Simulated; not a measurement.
How long does CCSD(T) take for CH3BSi2?

CH3BSi2 has 7 atoms, and is taken here as neutral and with spin multiplicity 1. A run at the CCSD(T)/def2-TZVPP level (188 basis functions) took 54 s, on 2 threads of an Arm Neoverse N1. Every run below took under a minute.

Neighbour distances include: Si–Si 2.19 Å, Si–C 1.71 Å, B–Si 1.87 to 2.04 Å, C–H 1.08 Å. Single points, computed with an electronic-structure code. Settings: def2-TZVPP (188 functions). Each run used 2 threads of an Arm Neoverse N1.

Method     Energy (hartree)  Correlation energy (hartree)  HOMO–LUMO gap (eV)  Wall time  Notes
PBE-D4     −643.28216        –                             –                   3.4 s
r²SCAN-D4  −643.56624        –                             –                   8.0 s
B3LYP-D4   −643.70835        –                             –                   4.8 s
PBE0-D4    −643.33158        –                             3.73                5.5 s
ωB97M-V    −643.57594        –                             –                   17 s
CCSD(T)    −642.60048        −0.56435                      –                   54 s       12 frozen orbitals

On like hardware and at like settings, r²SCAN-D4 took about 2.4 times as long as PBE-D4, ωB97M-V about 4.9 times and CCSD(T) about 16 times.

The CCSD(T) run was launched with:
    dft run in.yaml --threads 2 --pin off --events-out ev --progress --plain --max-ram 4352MiB

Each time is the wall time of a single run on a shared host, where other jobs can slow it. The program was a development build of December 2026, and later builds may differ in speed. Unless noted, its times include a search for a lower state from other starts. The results hold for the settings shown, and need not be converged.
